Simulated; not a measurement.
# Timings for C9H14BF4N: PBE and PBE0

C9H14BF4N has 29 atoms, and is taken here with a charge of +1 and with spin multiplicity 2. A run at the PBE0-D4/def2-SVP level (280 basis functions) needed 60 s, on 4 threads of an Arm Neoverse N1.

Neighbour distances: B–F 1.37 to 1.43 Å, C–N 1.35 to 1.48 Å, C–C 1.38 to 1.53 Å, C–H 1.09 to 1.11 Å. No bond of normal length joins C9H14N and BF4, which come within 2.24 Å. Single points, run with an electronic-structure code. Settings: def2-SVP (280 functions); unrestricted; no search from other starts. Each one ran with 4 threads of an Arm Neoverse N1.

| Method | Energy (hartree) | Wall time | Notes |
| --- | --- | --- | --- |
| PBE-D4 | −828.68836 | 42 s | started from an earlier run |
| PBE0-D4 | −828.71657 | 60 s |  |

No ratio is drawn from the two times, since the runs differ in settings.

The PBE0-D4 run was launched with `dft run in.yaml --threads 4 --pin off --events-out ev --progress --plain --max-ram 6963MiB`.

Each time is the wall time of a single run on a shared host, where other jobs can slow it. The times of the program are those of a development build of December 2026. Results belong to these settings; their convergence is not shown here.
